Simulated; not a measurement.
# The cost of calculations on LiCaP

The system is a crystal of composition LiCaP. A relaxation of cell and atoms at the r²SCAN level (12 atoms, 4×8×4 k mesh) finished in 2.8 min, on 1 thread of an Intel Xeon Platinum 8488C (Sapphire Rapids). Every run below took under five minutes.

Starting cell: 12 atoms, space group Pnma, edges of 7.056, 4.178 and 7.773 Å, angles of 90°, 19.10 Å³ per atom. Relaxations of cell and atoms, computed with an electronic-structure code. Settings: a 4×8×4 k mesh; no spin polarisation.

| Method | Basis | Relaxed volume (Å³/atom) | Gap (eV) | Wall time | Hardware |
| --- | --- | --- | --- | --- | --- |
| PBE | PAW, 420 eV | 19.15 | 1.34 | 2.2 min | 1 thread, Arm Neoverse V1 |
| r²SCAN | PAW, 500 eV | 19.04 | 1.69 | 2.8 min | 1 thread, Intel Xeon Platinum 8488C (Sapphire Rapids) |

No cost ratio is given, since the runs differ in hardware and settings.

The r²SCAN run was launched with `dft run input.yaml --threads 1 --pin off --max-ram 2560MiB --backend cpu --events-out ev --progress --plain --runs-dir out`.

Each time is the wall time of a single run on a shared host, where other jobs can slow it. The program was a development build of December 2026, and later builds may differ in speed. Gaps are read on the k mesh, which can miss the band edges. The results hold for the settings shown, and need not be converged.
